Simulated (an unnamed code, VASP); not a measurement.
# SrNiO2: results and run times by method

The system is a crystal of composition SrNiO2. A run at the r²SCAN+U level (8 atoms, 5×5×5 k mesh) took 70 min in VASP, with 1 MPI rank on an AMD EPYC (Zen 5).

Cell: 8 atoms, space group Cmcm, edges of 8.375, 8.375 and 3.915 Å, angles of 90°, 90° and 155.3°, 14.34 Å³ per atom. Single points with forces, stress and populations, computed with VASP 6.6.1. Settings: spin-polarised.

| Method | Basis | k mesh | Gap (eV) | Pressure (GPa) | Largest force (eV/Å) | Net moment (μB) | Wall time | Hardware | Notes |
| --- | --- | --- | --- | --- | --- | --- | --- | --- | --- |
| PBE+U | PAW (Ni, O, Sr_sv), 600 eV | 5×5×5 | 0.99 | −4.4 | 1.005 | 0.00 | 20 min | 1 MPI rank, Intel Xeon Platinum 8559C (Emerald Rapids) | U = 5 eV on Ni |
| PBEsol | PAW (Ni, O, Sr_sv), 600 eV | 6×6×6 | – | −6.7 | 0.828 | 2.00 | 25 min | 1 MPI rank, Intel Xeon | total moment held |
| r²SCAN+U | PAW (Ni, O, Sr_sv), 660 eV | 5×5×5 | 0.78 | −7.5 | 1.189 | 0.00 | 70 min | 1 MPI rank, AMD EPYC (Zen 5) | U = 2.5 eV on Ni |

No ratio to PBE+U is drawn for r²SCAN+U, since the runs differ in hardware and settings. The forces show that the atoms are well away from equilibrium. The time of r²SCAN+U includes a first step with PBE, which took 21 min.

Starting cell: 8 atoms, space group Cmcm, edges of 8.329, 8.329 and 3.894 Å, angles of 90°, 90° and 155.3°, 14.10 Å³ per atom. Relaxation of cell and atoms, computed with the unnamed code. Further output: DOS, Bader charges, populations and fields on a grid. Settings: plane waves to 500 eV with PAW; a 5×5×5 k mesh; spin-polarised; started from an earlier run; r²SCAN+U (U = 5.45 eV on Ni). Result: relaxed volume 14.66 Å³/atom, gap 2.29 eV, net moment 4.00 μB.

Each step of the r²SCAN+U (VASP) run was launched with `mpirun -np 1 vasp_std > vasp.out`.

Times are wall-clock times, each measured once on a host shared with other jobs, which makes it rough. The unnamed code was a development build of December 2026. Gaps are read on the k mesh, which can miss the band edges. The results hold for the settings shown, and need not be converged.
